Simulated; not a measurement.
# ZrPb3: results and run times by method

The system is a crystal of composition ZrPb3. A run at the r²SCAN level (4 atoms, 8×8×8 k mesh) finished in 13 s, on 2 threads of an Arm Neoverse V1.

Cell: 4 atoms, space group Pm-3m, edges of 4.796 Å, angles of 90°, 27.59 Å³ per atom. Single points with forces, stress and populations, run with an electronic-structure code. Settings: an 8×8×8 k mesh; no spin polarisation. Each one ran with 2 threads of an Arm Neoverse V1.
- LDA (plane waves to 420 eV with PAW): 5.1 s; no gap, pressure −5.0 GPa
- PBEsol (plane waves to 420 eV with PAW): 5.2 s; no gap, pressure −3.2 GPa
- r²SCAN (plane waves to 500 eV with PAW; also fields on a grid): 13 s; no gap, pressure −1.4 GPa

No ratio to LDA is drawn for r²SCAN, since the runs differ in settings.

The r²SCAN run was launched with `dft run input.yaml --threads 2 --pin off --max-ram 2662MiB --backend cpu --events-out ev --progress --plain --runs-dir out`.

Times are wall-clock times, each measured once on a shared host, where other jobs can slow it. The program was a development build of December 2026, and later builds may differ in speed. The results hold for the settings shown, and need not be converged.
